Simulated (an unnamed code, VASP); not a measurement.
# What r²SCAN cost for Sr2PdSb2

The system is a crystal of composition Sr2PdSb2. A relaxation of cell and atoms at the r²SCAN+rVV10 level (5 atoms, 6×6×6 k mesh) needed 1.8 h in VASP, with 1 MPI rank on an Intel Xeon.

Starting cell: 5 atoms, space group Immm, edges of 6.288 Å, angles of 140.3°, 112.8° and 81°, 28.43 Å³ per atom. Relaxation of cell and atoms, run with VASP 6.6.1. Settings: plane waves to 550 eV with PAW (Pd, Sb, Sr_sv); a 6×6×6 k mesh; no spin polarisation. r²SCAN+rVV10 took 1.8 h with 1 MPI rank on an Intel Xeon. Result: relaxed volume 29.21 Å³/atom, no gap.

The time of r²SCAN+rVV10 includes a first relaxation with PBE, which took 17 min.

Starting cell: 5 atoms, space group Immm, edges of 6.888 Å, angles of 145.7°, 108.5° and 81.7°, 34.02 Å³ per atom. Relaxation of cell and atoms, computed with the unnamed code. Settings: plane waves to 420 eV with PAW; a 6×6×6 k mesh; no spin polarisation. PBEsol result: relaxed volume 28.43 Å³/atom, no gap.

Each step of the r²SCAN+rVV10 run was launched with `mpirun -np 1 vasp_std > vasp.out`.

Times are wall-clock times, each measured once on a host shared with other jobs, which makes it rough. The results hold for the settings shown, and need not be converged.
